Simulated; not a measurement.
# SrSnO3: results and run times by method

The system is a crystal of composition SrSnO3. A relaxation of cell and atoms at the r²SCAN level (20 atoms, 6×4×6 k mesh) finished in 3.0 min, on 8 threads of an Arm Neoverse V1. Every run below took under five minutes.

Starting cell: 20 atoms, space group Pnma, edges of 5.810, 8.179 and 5.775 Å, angles of 90°, 13.72 Å³ per atom. Relaxations of cell and atoms, computed with an electronic-structure code. Settings: a 6×4×6 k mesh; no spin polarisation. Each run used 8 threads of an Arm Neoverse V1.
- PBE-D3(BJ) (plane waves to 420 eV with PAW): 2.1 min; relaxed volume 13.46 Å³/atom, gap 1.93 eV
- PBEsol (plane waves to 420 eV with PAW): 2.2 min; relaxed volume 13.23 Å³/atom, gap 2.01 eV
- r²SCAN (plane waves to 500 eV with PAW): 3.0 min; relaxed volume 13.26 Å³/atom, gap 2.62 eV

No ratio to PBE-D3(BJ) is drawn for r²SCAN, since the runs differ in settings.

The r²SCAN run was launched with `dft run input.yaml --threads 8 --pin off --max-ram 22528MiB --backend cpu --events-out ev --progress --plain --runs-dir out`.

Times are wall-clock times, each measured once on a host shared with other jobs, which makes it rough. The program was a development build of December 2026, and later builds may differ in speed. Gaps are read on the k mesh, which can miss the band edges. The results hold for the settings shown, and need not be converged.
